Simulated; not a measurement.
# What B97M-V and B97 cost for CH4FGeNS

CH4FGeNS has 9 atoms, and is taken here with a charge of +1 and with spin multiplicity 2. A run at the B97/def2-mTZVP level (127 basis functions) needed 40 s, on 4 threads of an Arm Neoverse V1.

Neighbour distances include: Ge–S 2.22 Å, Ge–C 1.97 Å, C–S 1.82 Å, C–F 1.37 Å. Single point with forces, computed with an electronic-structure code. Settings: cc-pVTZ-DK (223 functions); unrestricted. B97M-V took 26 s on 4 threads of an Arm Neoverse V1. Result: energy −2692.43807 hartree.

Another geometry was used too. Neighbour distances include: Ge–S 2.30 Å, Ge–C 2.01 Å, C–S 1.91 Å, C–F 1.52 Å. The geometry need not be a minimum. Single point, computed with an electronic-structure code. Settings: def2-mTZVP (127 functions); unrestricted. B97 took 40 s on 4 threads of an Arm Neoverse V1. Result: energy −2669.67411 hartree.

The B97/def2-mTZVP run was launched with `dft run in.yaml --threads 4 --pin off --events-out ev --progress --plain --max-ram 10444MiB`.

Times are wall-clock times, each measured once on a shared host, where other jobs can slow it. The times of the program are those of a development build of December 2026. Unless noted, its times include a search for a lower state from other starts. Results belong to these settings; their convergence is not shown here.
